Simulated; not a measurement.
Si4Cl at 2 levels of theory: results, times and hardware

The system is a crystal of composition Si4Cl. A run at the r²SCAN level (10 atoms, 12×12×12 k mesh) needed 85 s, on 1 thread of an Intel Xeon 6975P-C (Granite Rapids). Every run below took under five minutes.

Cell: 10 atoms, space group R-3m, edges of 18.059 Å, angles of 12.3°, 23.39 Å³ per atom. Single points, run with an electronic-structure code. Settings: a 12×12×12 k mesh; no spin polarisation. Each run used 1 thread of an Intel Xeon 6975P-C (Granite Rapids).

Method  Basis        Gap (eV)  Pressure (GPa)  Largest force (eV/Å)  Wall time  Notes
PBE     PAW, 420 eV  0.88      –               –                     44 s       started from an earlier run; also analysis of states
r²SCAN  PAW, 500 eV  1.08      −1.3            0.216                 85 s       also forces and stress

No cost ratio is given, since the runs differ in settings.

The r²SCAN run was launched with:
    dft run input.yaml --threads 1 --pin off --max-ram 2560MiB --backend cpu --events-out ev --progress --plain --runs-dir out

Times are wall-clock times, each measured once on a host shared with other jobs, which makes it rough. The program was a development build of December 2026, and later builds may differ in speed. Gaps are read on the k mesh, which can miss the band edges. Results belong to these settings; their convergence is not shown here.
